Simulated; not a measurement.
# Timings for C4H12F4S2Si: PBE, PBE0 and more

C4H12F4S2Si has 23 atoms, and is taken here as neutral and with spin multiplicity 3, which need not be its ground state. A run at the PBE0-D4/def2-TZVP level (431 basis functions) needed 68 s, on 4 threads of an Arm Neoverse V2.

Neighbour distances: Si–S 2.54 Å, Si–F 1.66 to 1.67 Å, C–S 1.82 Å, C–H 1.10 to 1.11 Å. Single points, computed with an electronic-structure code. Settings: def2-TZVP (431 functions); unrestricted; no search from other starts. Each one ran with 4 threads of an Arm Neoverse V2.

| Method | Energy (hartree) | Wall time | Notes |
| --- | --- | --- | --- |
| PBE-D4 | −1644.17460 | 42 s | started from an earlier run |
| r²SCAN-D4 | −1644.91266 | 45 s | started from an earlier run |
| PBE0-D4 | −1644.27195 | 68 s |  |

No ratio to PBE-D4 is drawn for r²SCAN-D4 or PBE0-D4, because of different settings or a start from an earlier run.

The PBE0-D4 run was launched with `dft run in.yaml --threads 4 --pin off --events-out ev --progress --plain --max-ram 6963MiB`.

Each time is the wall time of a single run on a shared host, where other jobs can slow it. The times of the program are those of a development build of December 2026. The results hold for the settings shown, and need not be converged.
